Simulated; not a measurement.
# CH7FGeSi: results and run times by method

CH7FGeSi has 11 atoms, and is taken here with a charge of +1 and with spin multiplicity 2. A run at the B3LYP-D3(BJ)-ATM/aug-pcseg-2 level (362 basis functions) finished in 37 s, on 4 threads of an Intel Xeon Platinum 8259CL (Cascade Lake). Every run below took under a minute.

Neighbour distances include: Ge–Si 2.38 Å, Si–C 1.90 Å, C–F 1.39 Å, Ge–H 1.54 Å. Single points with forces, run with an electronic-structure code. Each one ran with 4 threads of an Intel Xeon Platinum 8259CL (Cascade Lake).
- B3LYP-D3(BJ)-ATM (aug-pcseg-2, 362 functions; restricted open-shell): 37 s; energy −2508.47634 hartree
- r²SCAN50 (6-31G, 72 functions; unrestricted): 17 s; energy −2507.62517 hartree

No cost ratio is given, since the runs differ in settings.

The B3LYP-D3(BJ)-ATM/aug-pcseg-2 run was launched with `dft run in.yaml --threads 4 --pin off --events-out ev --progress --plain --max-ram 10444MiB`.

Times are wall-clock times, each measured once on a shared host, where other jobs can slow it. The program was a development build of December 2026, and later builds may differ in speed. Unless noted, its times include a search for a lower state from other starts. Results belong to these settings; their convergence is not shown here.
